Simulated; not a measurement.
# The cost of calculations on C4H3F3S

C4H3F3S (SMILES FC(F)(F)CC=C=S) has 11 atoms, and is taken here as neutral and with spin multiplicity 1. A run at the CCSD(T)/def2-SVP level (131 basis functions) needed 26 s, on 4 threads of an Arm Neoverse V1. Every run below took under a minute.

Neighbour distances: C–S 1.57 Å, C–F 1.35 to 1.36 Å, C–C 1.33 to 1.52 Å, C–H 1.10 to 1.11 Å. Single points, run with an electronic-structure code. Each run used 4 threads of an Arm Neoverse V1.

| Method | Basis | Energy (hartree) | Correlation energy (hartree) | Wall time | Notes |
| --- | --- | --- | --- | --- | --- |
| MP2 | def2-TZVPP (301 functions) | −850.77462 | −1.54340 | 8.4 s | 12 frozen orbitals |
| CCSD(T) | def2-SVP (131 functions) | −849.82782 | −1.28080 | 26 s | 12 frozen orbitals |

No ratio is drawn from the two times, since the runs differ in settings.

Another geometry was used too. Neighbour distances: C–S 1.55 Å, C–F 1.34 Å, C–C 1.30 to 1.52 Å, C–H 1.08 to 1.09 Å. Single point, computed with an electronic-structure code. Settings: def2-SVP (131 functions); no search from other starts. r²SCAN-D4 took 1.9 s on 4 threads of an Arm Neoverse V1. Result: energy −851.21549 hartree.

The CCSD(T)/def2-SVP run was launched with `dft run input.yaml --threads 4 --pin off --max-ram 7830MiB --events-out events.jsonl --progress --plain --runs-dir runs`.

Times are wall-clock times, each measured once on a shared host, where other jobs can slow it. The times of the program are those of a development build of December 2026. Unless noted, its times include a search for a lower state from other starts. Results belong to these settings; their convergence is not shown here.
